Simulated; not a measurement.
# The cost of calculations on C2H8B2Ca

C2H8B2Ca has 13 atoms, and is taken here as neutral and with spin multiplicity 1. A run at the r²SCAN-D4/def2-SVP level (120 basis functions) needed 3.3 s, on 2 threads of an Arm Neoverse V2. Every run below took under ten seconds.

Neighbour distances include: Ca–C 3.07 Å, Ca–B 2.34 to 2.40 Å, B–C 1.58 to 1.62 Å, C–H 1.09 to 1.10 Å. Single points, computed with an electronic-structure code. Hardware for each run: 2 threads of an Arm Neoverse V2.
- r²SCAN-D4 (def2-SVP, 120 functions; no search from other starts): 3.3 s; energy −807.94999 hartree
- HF (STO-3G, 41 functions): 0.20 s; energy −798.09222 hartree

No cost ratio is given, since the runs differ in settings.

The r²SCAN-D4/def2-SVP run was launched with `dft run input.yaml --threads 2 --pin off --max-ram 4350MiB --events-out events.jsonl --progress --plain --runs-dir runs`.

Each time is the wall time of a single run on a host shared with other jobs, which makes it rough. The program was a development build of December 2026, and later builds may differ in speed. Unless noted, its times include a search for a lower state from other starts. The results hold for the settings shown, and need not be converged.
